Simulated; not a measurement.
What PBE and CCSD(T) cost for C3H2F6

C3H2F6 has 11 atoms, and is taken here with a charge of +1 and with spin multiplicity 2. A run at the CCSD(T)/def2-TZVPP level (307 basis functions) finished in 2.0 min, on one NVIDIA H100 GPU and 2 threads of an AMD EPYC 7R13 (Zen 3). Every run below took under five minutes.

Neighbour distances: C–F 1.32 to 1.36 Å, C–C 1.52 to 1.54 Å, C–H 1.09 Å. Single points, computed with an electronic-structure code. Settings: unrestricted. Each run used one NVIDIA H100 GPU and 2 threads of an AMD EPYC 7R13 (Zen 3).

Method     Basis                       Energy (hartree)  Correlation energy (hartree)  Wall time  Notes
PBE-D4     def2-TZVPP (307 functions)  −713.77044        –                             9.5 s
r²SCAN-D4  def2-TZVPP (307 functions)  −714.15303        –                             9.5 s
B3LYP-D4   def2-TZVPP (307 functions)  −714.44265        –                             11 s
PBE0-D4    def2-TZVPP (307 functions)  −713.74326        –                             8.0 s
ωB97M-V    def2-TZVPP (307 functions)  −714.25328        –                             11 s
B2PLYP     def2-TZVPP (307 functions)  −714.01541        –                             11 s       9 frozen orbitals
MP2        def2-QZVPP (573 functions)  −713.33785        −2.08020                      20 s       9 frozen orbitals
CCSD(T)    def2-TZVPP (307 functions)  −713.24173        −2.01466                      2.0 min    9 frozen orbitals

No ratio to PBE-D4/def2-TZVPP is drawn for the higher levels, because of different settings or searches for a lower state.

The CCSD(T)/def2-TZVPP run was launched with:
    dft run in.yaml --threads 2 --pin off --events-out ev --progress --plain --max-ram 32768MiB --backend cuda --devices 0, --max-vram 18GiB

Times are wall-clock times, each measured once on a shared host, where other jobs can slow it. Other jobs may have used the GPU too. The times of the program are those of a development build of December 2026. Unless noted, its times include a search for a lower state from other starts. The results hold for the settings shown, and need not be converged.
